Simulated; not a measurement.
# How long does HSE06 take for Ga64SO95?

The system is a supercell of composition Ga64SO95. A run at the HSE06 level (160 atoms, 1×1×1 k mesh) took 29 s, on one NVIDIA H100 GPU and 4 threads of an AMD EPYC 7R13 (Zen 3), building on an earlier run. Every run below took under a minute.

Cell: 160 atoms, edges of 12.456, 12.333 and 11.754 Å, angles of 90°, 103.7° and 90°, 10.96 Å³ per atom. Single points with forces, run with an electronic-structure code. Settings: no spin polarisation. Each one ran with one NVIDIA H100 GPU and 4 threads of an AMD EPYC 7R13 (Zen 3).

| Method | Basis | k mesh | Gap (eV) | Largest force (eV/Å) | Wall time | Notes |
| --- | --- | --- | --- | --- | --- | --- |
| PBE | PAW (an earlier set), 420 eV | 2×2×2 shifted | 1.89 | 0.028 | 32 s | started from an earlier run; also populations and analysis of states |
| r²SCAN | PAW (an earlier set), 500 eV | 1×1×1 | 1.80 | 0.227 | 4.0 s |  |
| HSE06 | PAW (an earlier set), 420 eV | 1×1×1 | 2.75 | 0.305 | 29 s | started from an earlier run; also populations and analysis of states |

No ratio to PBE is drawn for r²SCAN or HSE06, since the runs differ in settings.

Each time is the wall time of a single run on a shared host, where other jobs can slow it. Other jobs may have used the GPU too. The program was a development build of December 2026, and later builds may differ in speed. Gaps lie between the cell's highest filled and lowest empty level on the k mesh. Results belong to these settings; their convergence is not shown here.
